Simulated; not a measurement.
# How long does CCSD(T) take for Sn3Te2?

Sn3Te2 has 5 atoms, and is taken here with a charge of +1 and with spin multiplicity 2. A run at the CCSD(T)/def2-SVP level (130 basis functions) needed 2.8 min, on 4 threads of an Arm Neoverse V2, building on an earlier run.

Neighbour distances: Sn–Te 2.91 to 3.00 Å, Sn–Sn 3.40 to 3.41 Å. Single points, computed with an electronic-structure code. Settings: unrestricted; no search from other starts. Each one ran with 4 threads of an Arm Neoverse V2.

| Method | Basis | Energy (hartree) | Correlation energy (hartree) | Wall time | Notes |
| --- | --- | --- | --- | --- | --- |
| LDA | def2-TZVP (250 functions) | −1177.20374 | – | 3.7 s | core potential; started from an earlier run |
| BLYP-D4 | def2-TZVP (250 functions) | −1178.74115 | – | 7.5 s | core potential; started from an earlier run |
| r²SCAN-D4 | def2-TZVP (250 functions) | −1179.40300 | – | 17 s | core potential; started from an earlier run |
| HF | STO-3G (135 functions) | −30984.20149 | – | 16 s |  |
| LC-ωPBE | def2-TZVP (250 functions) | −1179.03937 | – | 13 s | core potential; started from an earlier run |
| PBE0-D4 | def2-TZVP (250 functions) | −1179.00550 | – | 19 s | core potential; started from an earlier run |
| MP2 | def2-TZVP (250 functions) | −1175.88205 | −1.83803 | 21 s | 20 frozen orbitals; core potential; started from an earlier run |
| CCSD(T) | def2-SVP (130 functions) | −1174.56379 | −0.56075 | 2.8 min | 20 frozen orbitals; core potential; started from an earlier run |

No ratio to LDA/def2-TZVP is drawn for the higher levels, because of different settings or a start from an earlier run. ⟨S²⟩ of the unrestricted determinant reaches 1.04, against 0.75 for a pure spin state.

The CCSD(T)/def2-SVP run was launched with `dft run in.yaml --threads 4 --pin off --events-out ev --progress --plain --max-ram 4787MiB`.

Each time is the wall time of a single run on a shared host, where other jobs can slow it. The program was a development build of December 2026, and later builds may differ in speed. Results belong to these settings; their convergence is not shown here.
